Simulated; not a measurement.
# GeSi2NH3: results and run times by method

GeSi2NH3 has 7 atoms, and is taken here as neutral and with spin multiplicity 1. A run at the r²SCAN-D4/def2-SVP level (97 basis functions) needed 6.6 s, on 1 thread of an Arm Neoverse N1.

Neighbour distances include: Ge–Si 2.31 Å, Si–Si 2.65 Å, Si–N 1.75 Å, Si–H 1.48 Å. Single points, computed with an electronic-structure code. Each one ran with 1 thread of an Arm Neoverse N1.
- r²SCAN-D4 (def2-SVP, 97 functions; no search from other starts): 6.6 s; energy −2711.92380 hartree, HOMO–LUMO gap 0.96 eV
- HF (STO-3G, 44 functions): 0.69 s; energy −2678.30493 hartree

No ratio is drawn from the two times, since the runs differ in settings.

The r²SCAN-D4/def2-SVP run was launched with `dft run input.yaml --threads 1 --pin off --max-ram 2610MiB --events-out events.jsonl --progress --plain --runs-dir runs`.

Each time is the wall time of a single run on a host shared with other jobs, which makes it rough. The program was a development build of December 2026, and later builds may differ in speed. Unless noted, its times include a search for a lower state from other starts. The results hold for the settings shown, and need not be converged.
